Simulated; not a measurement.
# The cost of calculations on C3H7AlSi

C3H7AlSi has 12 atoms, and is taken here as neutral and with spin multiplicity 1. A run at the CCSD(T)/def2-TZVPP level (275 basis functions) took 2.4 min, on 4 threads of an Arm Neoverse V1. Every run below took under five minutes.

Neighbour distances include: Si–C 1.87 Å, Al–C 2.05 to 2.33 Å, C–C 1.27 to 1.35 Å, Si–H 1.48 to 1.49 Å. Single points, run with an electronic-structure code. Each one ran with 4 threads of an Arm Neoverse V1.

| Method | Basis | Energy (hartree) | Correlation energy (hartree) | HOMO–LUMO gap (eV) | Dipole (D) | Wall time | Notes |
| --- | --- | --- | --- | --- | --- | --- | --- |
| PBE-D4 | def2-TZVPP (275 functions) | −649.99528 | – | 4.66 | 1.34 | 3.4 s | also forces |
| r²SCAN-D4 | def2-TZVPP (275 functions) | −650.31703 | – | 5.04 | 1.41 | 7.0 s | also forces |
| B3LYP-D4 | def2-TZVPP (275 functions) | −650.50831 | – | 6.16 | 1.36 | 6.5 s | also forces |
| PBE0-D4 | def2-TZVPP (275 functions) | −650.06029 | – | 6.57 | – | 3.9 s |  |
| ωB97X-V | def2-TZVPP (275 functions) | −650.31675 | – | 10.81 | – | 11 s |  |
| B2PLYP | def2-TZVPP (275 functions) | −650.09022 | – | – | – | 6.5 s | 13 frozen orbitals |
| MP2 | def2-QZVPP (521 functions) | −649.27299 | −0.73392 | – | – | 28 s | 13 frozen orbitals |
| CCSD(T) | def2-TZVPP (275 functions) | −649.29028 | −0.77262 | – | – | 2.4 min | 13 frozen orbitals |

With matching settings and hardware, r²SCAN-D4/def2-TZVPP took about 2.1 times as long as PBE-D4/def2-TZVPP, and B3LYP-D4/def2-TZVPP about 1.9 times. No ratio to PBE-D4/def2-TZVPP is drawn for the other higher levels, since the runs differ in settings.

The CCSD(T)/def2-TZVPP run was launched with `dft run in.yaml --threads 4 --pin off --events-out ev --progress --plain --max-ram 10444MiB`.

Times are wall-clock times, each measured once on a shared host, where other jobs can slow it. The program was a development build of December 2026, and later builds may differ in speed. Unless noted, its times include a search for a lower state from other starts. Results belong to these settings; their convergence is not shown here.
